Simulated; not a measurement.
# The cost of calculations on C2H6ClSi

C2H6ClSi (SMILES CC[SiH]Cl) has 10 atoms, and is taken here as neutral and with spin multiplicity 2. A run at the CCSD(T)/def2-TZVPP level (230 basis functions) needed 16 min, on 4 threads of an Arm Neoverse V2.

Neighbour distances include: Si–Cl 2.07 Å, Si–C 1.88 Å, C–C 1.52 Å, Si–H 1.49 Å. Single points, run with an electronic-structure code. Settings: unrestricted. Each one ran with 4 threads of an Arm Neoverse V2.

| Method | Basis | Energy (hartree) | Correlation energy (hartree) | Dipole (D) | Wall time | Notes |
| --- | --- | --- | --- | --- | --- | --- |
| BLYP-D4 | def2-TZVPP (230 functions) | −829.53664 | – | – | 3.3 s |  |
| revPBE-D4 | def2-TZVPP (230 functions) | −829.43236 | – | – | 3.3 s |  |
| B97M-V | def2-TZVPP (230 functions) | −829.38518 | – | – | 14 s |  |
| r²SCAN-D4 | def2-TZVPP (230 functions) | −829.47386 | – | 1.89 | 8.0 s | also forces |
| HSE06-D4 | def2-TZVPP (230 functions) | −829.19246 | – | – | 6.5 s |  |
| LC-ωPBE | def2-TZVPP (230 functions) | −829.31317 | – | – | 3.9 s |  |
| PBE0-D4 | def2-TZVPP (230 functions) | −829.21244 | – | – | 6.0 s |  |
| B2PLYP | def2-TZVPP (230 functions) | −829.24611 | – | – | 7.0 s | 12 frozen orbitals |
| MP2 | def2-QZVPP (434 functions) | −828.45512 | −0.69410 | – | 25 s | 12 frozen orbitals |
| RPA@PBE | def2-TZVPP (230 functions) | −828.80785 | −1.12013 | – | 6.5 s | 12 frozen orbitals |
| CCSD(T) | def2-TZVPP (230 functions) | −828.46113 | −0.72569 | – | 16 min | 12 frozen orbitals |

No ratio to BLYP-D4/def2-TZVPP is drawn for the higher levels, because of different settings or searches for a lower state.

The CCSD(T)/def2-TZVPP run was launched with `dft run in.yaml --threads 4 --pin off --events-out ev --progress --plain --max-ram 10444MiB`.

Each time is the wall time of a single run on a host shared with other jobs, which makes it rough. The program was a development build of December 2026, and later builds may differ in speed. Unless noted, its times include a search for a lower state from other starts. The results hold for the settings shown, and need not be converged.
